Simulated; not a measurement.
# TiH4Se2O2: results and run times by method

TiH4Se2O2 has 9 atoms, and is taken here as neutral and with spin multiplicity 1. A run at the r²SCAN-D4/def2-SVP level (143 basis functions) needed 5.4 s, on 2 threads of an Arm Neoverse V1.

Neighbour distances include: Ti–Se 2.43 to 2.79 Å, Se–O 1.77 Å, Ti–O 1.69 to 1.77 Å, Se–H 1.44 to 1.48 Å. Single points, computed with an electronic-structure code. Each one ran with 2 threads of an Arm Neoverse V1.
- r²SCAN-D4 (def2-SVP, 143 functions; no search from other starts): 5.4 s; energy −5804.60507 hartree, HOMO–LUMO gap 2.99 eV
- HF (STO-3G, 68 functions): 0.79 s; energy −5737.12252 hartree

No ratio is drawn from the two times, since the runs differ in settings.

The r²SCAN-D4/def2-SVP run was launched with `dft run input.yaml --threads 2 --pin off --max-ram 6090MiB --events-out events.jsonl --progress --plain --runs-dir runs`.

Times are wall-clock times, each measured once on a shared host, where other jobs can slow it. The program was a development build of December 2026, and later builds may differ in speed. Unless noted, its times include a search for a lower state from other starts. The results hold for the settings shown, and need not be converged.
